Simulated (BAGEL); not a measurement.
# Timings for C2H4NO2: HF and B3LYP

C2H4NO2 has 9 atoms, and is taken here with a charge of +1 and with spin multiplicity 1. A run at the B3LYP/def2-SVP level (90 basis functions) took 19 s in BAGEL, on 1 thread of an Arm Neoverse V2. Every run below took under a minute.

Neighbour distances: C–O 1.20 to 1.28 Å, C–N 1.35 to 1.45 Å, N–H 1.01 Å, C–H 1.10 to 1.13 Å. Single points, computed with BAGEL 1.2.2. Settings: def2-SVP (90 functions); density fitting with qzvpp-jkfit. Each run used 1 thread of an Arm Neoverse V2.

| Method | Energy (hartree) | HOMO–LUMO gap (eV) | Wall time |
| --- | --- | --- | --- |
| HF | −281.52113 | 7.47 | 1.9 s |
| B3LYP | −283.14470 | 0.92 | 19 s |

No ratio is drawn from the two times, because of a very short run.

The B3LYP run was launched with `BAGEL_NUM_THREADS=1 BAGEL input.json > input.out`.

Times are wall-clock times, each measured once on a shared host, where other jobs can slow it. The results hold for the settings shown, and need not be converged.
